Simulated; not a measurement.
# COTe: results and run times by method

COTe (SMILES O=C=[Te]) has 3 atoms, and is taken here as neutral and with spin multiplicity 1. A run at the CCSD(T)/def2-TZVPP level (112 basis functions) needed 5.4 s, on 1 thread of an AMD EPYC 9R45 (Zen 5). Every run below took under ten seconds.

Neighbour distances: C–Te 1.95 Å, C–O 1.15 Å. Single points, run with an electronic-structure code. Settings: core potential. Each one ran with 1 thread of an AMD EPYC 9R45 (Zen 5).

| Method | Basis | Energy (hartree) | Correlation energy (hartree) | HOMO–LUMO gap (eV) | Dipole (D) | Wall time | Notes |
| --- | --- | --- | --- | --- | --- | --- | --- |
| PBE0 | def2-TZVPD (136 functions) | −381.28820 | – | 5.77 | 0.94 | 1.8 s | also forces |
| CCSD(T) | def2-TZVPP (112 functions) | −380.61436 | −0.83411 | – | – | 5.4 s | 6 frozen orbitals |

No ratio is drawn from the two times, since the runs differ in settings.

Another geometry was used too. Neighbour distances: C–Te 1.90 Å, C–O 1.16 Å. Single point, computed with an electronic-structure code. Settings: def2-SVP (54 functions); no search from other starts; core potential. r²SCAN-D4 took 0.56 s on 1 thread of an AMD EPYC 9R45 (Zen 5). Result: energy −381.30527 hartree.

The CCSD(T)/def2-TZVPP run was launched with `dft run input.yaml --threads 1 --pin off --max-ram 2610MiB --events-out events.jsonl --progress --plain --runs-dir runs`.

Each time is the wall time of a single run on a shared host, where other jobs can slow it. The times of the program are those of a development build of December 2026. Unless noted, its times include a search for a lower state from other starts. Results belong to these settings; their convergence is not shown here.
